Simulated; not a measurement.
# What PBEsol and HSE06 cost for LiSi18N24

The system is a supercell of composition LiSi18N24. A run at the HSE06 level (43 atoms, 1×1×1 shifted k mesh) needed 31 s, on one NVIDIA H100 GPU and 2 threads of an AMD EPYC 7R13 (Zen 3). Every run below took under a minute.

Cell: 43 atoms, edges of 7.625, 7.625 and 8.731 Å, angles of 90°, 90° and 120°, 10.22 Å³ per atom. Single point with forces, populations, fields on a grid and analysis of states, run with an electronic-structure code. Settings: plane waves to 420 eV with PAW; a 1×1×1 shifted k mesh; spin-polarised; symmetry off. HSE06 took 31 s on one NVIDIA H100 GPU and 2 threads of an AMD EPYC 7R13 (Zen 3). Result: gap 0.64 eV, largest force 0.090 eV/Å, net moment 1.00 μB.

At one k point in this cell, the results of HSE06 may be off.

Starting cell: 43 atoms, edges of 7.625, 7.625 and 8.731 Å, angles of 90°, 90° and 120°, 10.22 Å³ per atom. Its atoms' positions may differ from those above. Relaxation of the atoms, computed with an electronic-structure code. Further output: populations. Settings: plane waves to 420 eV with PAW; a 1×1×1 shifted k mesh; spin-polarised; symmetry off. PBEsol took 34 s on one NVIDIA H100 GPU and 2 threads of an AMD EPYC 7R13 (Zen 3). Result: gap 0.19 eV, net moment 1.00 μB.

The HSE06 run was launched with `dft run in.yaml --threads 2 --pin off --max-ram 20900MiB --runs-dir r --events-out ev --progress --plain --backend cuda --devices 0, --max-vram 18GiB`.

Each time is the wall time of a single run on a host shared with other jobs, which makes it rough. Other jobs may have used the GPU too. The program was a development build of December 2026, and later builds may differ in speed. With spin, its times can include a search for a lower state. Gaps lie between the cell's highest filled and lowest empty level on the k mesh. The 1×1×1 mesh is coarse, and a denser one would cost more. Results belong to these settings; their convergence is not shown here.
